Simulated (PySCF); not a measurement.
Timings for C4H11AlCl: ωB97X and B3LYP

C4H11AlCl (SMILES C[CH2][AlH-]([Cl])[CH2]C) has 17 atoms, and is taken here with a charge of −1 and with spin multiplicity 1. A run at the B3LYP/ma-def2-SVP level (171 basis functions) finished in 8.1 s in PySCF, on 1 thread of an Arm Neoverse V1.

Neighbour distances include: Al–Cl 2.27 Å, Al–C 2.01 Å, C–C 1.53 Å, Al–H 1.64 Å. Single points, run with PySCF 2.14.0 (with in-house routines). Settings: ma-def2-SVP (171 functions); density fitting. Each run used 1 thread of an Arm Neoverse V1.

Method        Energy (hartree)  HOMO–LUMO gap (eV)  Wall time
B3LYP         −861.53105        4.92                8.1 s
ωB97X-D3(BJ)  −861.63301        8.61                11 s

Each time is the wall time of a single run on a shared host, where other jobs can slow it. Results belong to these settings; their convergence is not shown here.
